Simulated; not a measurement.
The cost of calculations on AlSi48C46

The system is a supercell of composition AlSi48C46 with a charge of +2 per cell. A run at the HSE06 level (95 atoms, 1×1×1 shifted k mesh) took 44 s, on one NVIDIA GB300 GPU and 8 threads of an Arm Neoverse V2. Every run below took under a minute.

Cell: 95 atoms, edges of 9.234, 10.663 and 10.076 Å, angles of 90°, 10.44 Å³ per atom. Single point with forces, populations and analysis of states, run with an electronic-structure code. Settings: plane waves to 420 eV with PAW; a 1×1×1 shifted k mesh; spin-polarised; symmetry off. HSE06 took 44 s on one NVIDIA GB300 GPU and 8 threads of an Arm Neoverse V2. Result: largest force 0.334 eV/Å.

At one k point in this cell, the results of HSE06 may be off.

Starting cell: 95 atoms, edges of 9.234, 10.663 and 10.076 Å, angles of 90°, 10.44 Å³ per atom. Its atoms' positions may differ from those above. Relaxation of the atoms, computed with an electronic-structure code. Further output: populations. Settings: plane waves to 420 eV with PAW; a 1×1×1 shifted k mesh; spin-polarised; symmetry off. PBEsol took 14 s on one NVIDIA GB300 GPU and 8 threads of an Arm Neoverse V2. Result: gap 0.43 eV, net moment 1.00 μB.

The HSE06 run was launched with:
    dft run in.yaml --threads 8 --pin off --max-ram 118750MiB --runs-dir r --events-out ev --progress --plain --backend cuda --devices 0,

Each time is the wall time of a single run on a host shared with other jobs, which makes it rough. Other jobs may have used the GPU too. The times of the program are those of a development build of December 2026. With spin, its times can include a search for a lower state. Gaps lie between the cell's highest filled and lowest empty level on the k mesh. Results belong to these settings; their convergence is not shown here.
